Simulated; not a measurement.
# Timings for C5H6OSi: r²SCAN and PBE0

C5H6OSi (SMILES O=CC1=C[SiH2]C=C1) has 13 atoms, and is taken here as neutral and with spin multiplicity 3, which need not be its ground state. A run at the PBE0/def2-SVPD level (195 basis functions) took 11 s, on 4 threads of an Arm Neoverse V2. Every run below took under a minute.

Neighbour distances include: Si–C 1.88 to 1.89 Å, C–O 1.21 Å, C–C 1.35 to 1.49 Å, Si–H 1.49 Å. Single point, run with an electronic-structure code. Settings: def2-SVPD (195 functions); unrestricted. PBE0 took 11 s on 4 threads of an Arm Neoverse V2. Result: energy −558.01014 hartree.

Another geometry was used too. Neighbour distances include: Si–C 1.89 Å, C–O 1.21 Å, C–C 1.34 to 1.46 Å, Si–H 1.46 Å. Single point, computed with an electronic-structure code. Settings: def2-SVP (132 functions); unrestricted; no search from other starts. r²SCAN-D4 took 4.5 s on 4 threads of an Arm Neoverse V2. Result: energy −558.25359 hartree.

The PBE0/def2-SVPD run was launched with `dft run input.yaml --threads 4 --pin off --max-ram 7830MiB --events-out events.jsonl --progress --plain --runs-dir runs`.

Each time is the wall time of a single run on a shared host, where other jobs can slow it. The program was a development build of December 2026, and later builds may differ in speed. Unless noted, its times include a search for a lower state from other starts. Results belong to these settings; their convergence is not shown here.
